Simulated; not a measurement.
# The cost of calculations on C4H12ClN2Sc

C4H12ClN2Sc has 20 atoms, and is taken here as neutral and with spin multiplicity 1. A run at the CCSD(T)/def2-TZVPP level (460 basis functions) took 31 s, on one NVIDIA H100 GPU and 4 threads of an AMD EPYC 7R13 (Zen 3). Every run below took under a minute.

Neighbour distances include: Sc–Cl 2.35 Å, Sc–N 1.97 Å, Sc–C 2.93 Å, C–N 1.44 to 1.45 Å. Single points, run with an electronic-structure code. Each one ran with one NVIDIA H100 GPU and 4 threads of an AMD EPYC 7R13 (Zen 3).

| Method | Basis | Energy (hartree) | Correlation energy (hartree) | HOMO–LUMO gap (eV) | Dipole (D) | Wall time | Notes |
| --- | --- | --- | --- | --- | --- | --- | --- |
| LDA | def2-TZVPP (460 functions) | −1484.48655 | – | 2.54 | – | 4.0 s |  |
| revPBE-D4 | def2-TZVPP (460 functions) | −1490.09424 | – | 2.72 | – | 4.7 s |  |
| B97M-V | def2-TZVPP (460 functions) | −1489.98732 | – | 3.00 | – | 6.0 s |  |
| r²SCAN-D4 | def2-TZVPP (460 functions) | −1490.09468 | – | 3.11 | 3.23 | 5.5 s | also forces |
| BHLYP-D4 | def2-TZVPP (460 functions) | −1490.14738 | – | 6.53 | – | 3.6 s |  |
| HSE06-D4 | def2-TZVPP (460 functions) | −1489.62663 | – | 3.93 | – | 5.5 s |  |
| PBE0-D4 | def2-TZVPP (460 functions) | −1489.65927 | – | 4.70 | – | 3.8 s |  |
| PBE-QIDH | def2-TZVPP (460 functions) | −1489.41675 | – | – | – | 7.5 s | 16 frozen orbitals |
| MP2 | def2-QZVPP (865 functions) | −1488.66936 | −1.75944 | – | – | 9.5 s | 16 frozen orbitals |
| RPA@PBE | def2-TZVPP (460 functions) | −1489.41019 | −2.66168 | – | – | 4.8 s | 16 frozen orbitals |
| CCSD(T) | def2-TZVPP (460 functions) | −1488.64573 | −1.77485 | – | – | 31 s | 16 frozen orbitals |

No ratio to LDA/def2-TZVPP is drawn for the higher levels, because of different settings or a GPU on a shared host.

The CCSD(T)/def2-TZVPP run was launched with `dft run in.yaml --threads 4 --pin off --events-out ev --progress --plain --max-ram 46080MiB --backend cuda --devices 0, --max-vram 37GiB`.

Each time is the wall time of a single run on a host shared with other jobs, which makes it rough. Other jobs may have used the GPU too. The program was a development build of December 2026, and later builds may differ in speed. Unless noted, its times include a search for a lower state from other starts. Results belong to these settings; their convergence is not shown here.
